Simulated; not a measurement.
Timings for LiNbO3: PBE, CCSD(T) and more

LiNbO3 has 5 atoms, and is taken here as neutral and with spin multiplicity 1. A run at the CCSD(T)/def2-TZVPP level (168 basis functions) finished in 64 s, on 4 threads of an Arm Neoverse V2, building on an earlier run. Every run below took under five minutes.

Neighbour distances: Nb–O 1.73 to 2.00 Å, Li–Nb 2.56 Å, O–O 1.47 Å, Li–O 1.92 to 1.99 Å. Single points, run with an electronic-structure code. Settings: no search from other starts. Each one ran with 4 threads of an Arm Neoverse V2.

Method        Basis                       Energy (hartree)  Correlation energy (hartree)  HOMO–LUMO gap (eV)  Dipole (D)  Wall time  Notes
BLYP-D4       def2-TZVP (147 functions)   −290.27597        –                             0.21                –           1.1 s      core potential; started from an earlier run
PBE-D4        def2-TZVP (147 functions)   −290.08628        –                             0.25                2.99        1.4 s      core potential; started from an earlier run; also forces
r²SCAN-D4     def2-TZVP (147 functions)   −290.21470        –                             0.57                –           2.3 s      core potential; started from an earlier run
HF            STO-3G (47 functions)       −3944.97416       –                             7.08                –           0.25 s
CAM-B3LYP-D4  def2-TZVP (147 functions)   −290.16030        –                             4.32                –           1.8 s      core potential; started from an earlier run
PBE0-D4       def2-TZVP (147 functions)   −290.01614        –                             2.06                –           1.4 s      core potential; started from an earlier run
r²SCAN0-D4    def2-TZVP (147 functions)   −290.10674        –                             2.24                –           2.7 s      core potential; started from an earlier run
B2PLYP        def2-TZVP (147 functions)   −290.04955        –                             –                   –           2.7 s      3 frozen orbitals; core potential; started from an earlier run
MP2           def2-TZVP (147 functions)   −289.63282        −1.15897                      –                   –           2.6 s      3 frozen orbitals; core potential; started from an earlier run
RPA@PBE       def2-TZVP (147 functions)   −290.09998        −1.71068                      –                   –           3.8 s      3 frozen orbitals; core potential; started from an earlier run
CCSD(T)       def2-TZVPP (168 functions)  −289.74358        −1.26243                      –                   –           64 s       3 frozen orbitals; core potential; started from an earlier run

No ratio to PBE-D4/def2-TZVP is drawn for the higher levels, since the runs differ in settings.

The CCSD(T)/def2-TZVPP run was launched with:
    dft run in.yaml --threads 4 --pin off --events-out ev --progress --plain --max-ram 3916MiB

Each time is the wall time of a single run on a host shared with other jobs, which makes it rough. The times of the program are those of a development build of December 2026. The results hold for the settings shown, and need not be converged.
